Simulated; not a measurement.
# What r²SCAN and CCSD(T) cost for BGeClF

BGeClF (SMILES [F][Ge][B]Cl) has 4 atoms, and is taken here as neutral and with spin multiplicity 2. A run at the CCSD(T)/def2-SVP level (78 basis functions) took 17 s, on 1 thread of an AMD EPYC 7B13 (Zen 3).

Neighbour distances: Ge–F 1.79 Å, B–Ge 2.08 Å, B–Cl 1.70 Å. Single points, run with an electronic-structure code. Settings: unrestricted. Hardware for each run: 1 thread of an AMD EPYC 7B13 (Zen 3).
- PBE0 (def2-TZVPD, 177 functions; also forces): 15 s; energy −2661.41099 hartree, dipole 2.85 D
- MP2 (def2-TZVPP, 152 functions; 16 frozen orbitals): 14 s; energy −2659.78597 hartree, correlation energy −0.73461 hartree
- CCSD(T) (def2-SVP, 78 functions; 16 frozen orbitals): 17 s; energy −2659.09441 hartree, correlation energy −0.62482 hartree

No ratio to PBE0/def2-TZVPD is drawn for MP2/def2-TZVPP or CCSD(T)/def2-SVP, since the runs differ in settings.

Another geometry was used too. Neighbour distances: Ge–F 1.83 Å, B–Ge 1.99 Å, B–Cl 1.63 Å. Single point, computed with an electronic-structure code. Settings: def2-SVP (78 functions); unrestricted; no search from other starts. r²SCAN-D4 took 3.9 s on 1 thread of an AMD EPYC 7B13 (Zen 3). Result: energy −2661.27932 hartree.

The CCSD(T)/def2-SVP run was launched with `dft run input.yaml --threads 1 --pin off --max-ram 2610MiB --events-out events.jsonl --progress --plain --runs-dir runs`.

Times are wall-clock times, each measured once on a host shared with other jobs, which makes it rough. The times of the program are those of a development build of December 2026. Unless noted, its times include a search for a lower state from other starts. The results hold for the settings shown, and need not be converged.
